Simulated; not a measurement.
# GaSiH3O: results and run times by method

GaSiH3O has 6 atoms, and is taken here as neutral and with spin multiplicity 1. A run at the CCSD(T)/def2-TZVPP level (163 basis functions) took 42 s, on 2 threads of an Arm Neoverse V1. Every run below took under a minute.

Neighbour distances: Ga–Si 2.56 Å, Si–O 1.52 Å, Ga–H 1.91 Å, H–H 0.77 Å. No bond of normal length joins GaSiHO and H2, which come within 2.21 Å. Single points, computed with an electronic-structure code. Settings: def2-TZVPP (163 functions). Hardware for each run: 2 threads of an Arm Neoverse V1.

| Method | Energy (hartree) | Correlation energy (hartree) | HOMO–LUMO gap (eV) | Wall time | Notes |
| --- | --- | --- | --- | --- | --- |
| PBE-D4 | −2290.86265 | – | – | 1.9 s |  |
| r²SCAN-D4 | −2291.29299 | – | – | 4.8 s |  |
| B3LYP-D4 | −2291.45686 | – | – | 3.0 s |  |
| PBE0-D4 | −2290.91144 | – | 4.56 | 2.9 s |  |
| ωB97M-V | −2291.21681 | – | – | 10 s |  |
| CCSD(T) | −2289.39856 | −0.64058 | – | 42 s | 15 frozen orbitals |

On like hardware and at like settings, r²SCAN-D4 took about 2.5 times as long as PBE-D4, ωB97M-V about 5.3 times and CCSD(T) about 22 times.

The CCSD(T) run was launched with `dft run in.yaml --threads 2 --pin off --events-out ev --progress --plain --max-ram 4352MiB`.

Times are wall-clock times, each measured once on a host shared with other jobs, which makes it rough. The program was a development build of December 2026, and later builds may differ in speed. Unless noted, its times include a search for a lower state from other starts. The results hold for the settings shown, and need not be converged.
